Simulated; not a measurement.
# How long does CCSD(T) take for InSiH5SO2?

InSiH5SO2 (SMILES [OH][In]([SH])[O][SiH3]) has 10 atoms, and is taken here as neutral and with spin multiplicity 1. A run at the CCSD(T)/def2-TZVPP level (266 basis functions) finished in 2.8 min, on 4 threads of an Intel Xeon Platinum 8488C (Sapphire Rapids).

Neighbour distances include: In–S 2.35 Å, In–O 1.96 to 1.98 Å, Si–O 1.63 Å, S–H 1.35 Å. Single points, run with an electronic-structure code. Settings: core potential. Each run used 4 threads of an Intel Xeon Platinum 8488C (Sapphire Rapids).

| Method | Basis | Energy (hartree) | Correlation energy (hartree) | HOMO–LUMO gap (eV) | Dipole (D) | Wall time | Notes |
| --- | --- | --- | --- | --- | --- | --- | --- |
| BLYP-D4 | def2-TZVPP (266 functions) | −1031.41563 | – | 3.73 | – | 1.9 s |  |
| revPBE-D4 | def2-TZVPP (266 functions) | −1031.35647 | – | 3.90 | – | 1.8 s |  |
| B97M-V | def2-TZVPP (266 functions) | −1031.25557 | – | 4.31 | – | 6.0 s |  |
| r²SCAN-D4 | def2-TZVPP (266 functions) | −1031.42170 | – | 4.37 | 0.37 | 3.8 s | also forces |
| CAM-B3LYP-D4 | def2-TZVPP (266 functions) | −1031.43129 | – | 8.28 | – | 3.6 s |  |
| HSE06-D4 | def2-TZVPP (266 functions) | −1031.03174 | – | 5.23 | – | 3.3 s |  |
| PBE0-D4 | def2-TZVPP (266 functions) | −1031.05424 | – | 6.01 | – | 2.9 s |  |
| B2PLYP | def2-TZVPP (266 functions) | −1030.91948 | – | – | – | 5.5 s | 16 frozen orbitals |
| MP2 | def2-QZVPP (486 functions) | −1029.87177 | −1.32189 | – | – | 18 s | 16 frozen orbitals |
| RPA@PBE | def2-TZVPP (266 functions) | −1030.11082 | −1.67669 | – | – | 5.5 s | 16 frozen orbitals |
| CCSD(T) | def2-TZVPP (266 functions) | −1029.65696 | −1.13725 | – | – | 2.8 min | 16 frozen orbitals |

With matching settings and hardware, B2PLYP/def2-TZVPP took about 2.8 times as long as BLYP-D4/def2-TZVPP, RPA@PBE/def2-TZVPP about 2.8 times and CCSD(T)/def2-TZVPP about 87 times. No ratio to BLYP-D4/def2-TZVPP is drawn for r²SCAN-D4/def2-TZVPP or MP2/def2-QZVPP, since the runs differ in settings.

The CCSD(T)/def2-TZVPP run was launched with `dft run in.yaml --threads 4 --pin off --events-out ev --progress --plain --max-ram 10444MiB`.

Each time is the wall time of a single run on a shared host, where other jobs can slow it. The program was a development build of December 2026, and later builds may differ in speed. Unless noted, its times include a search for a lower state from other starts. Results belong to these settings; their convergence is not shown here.
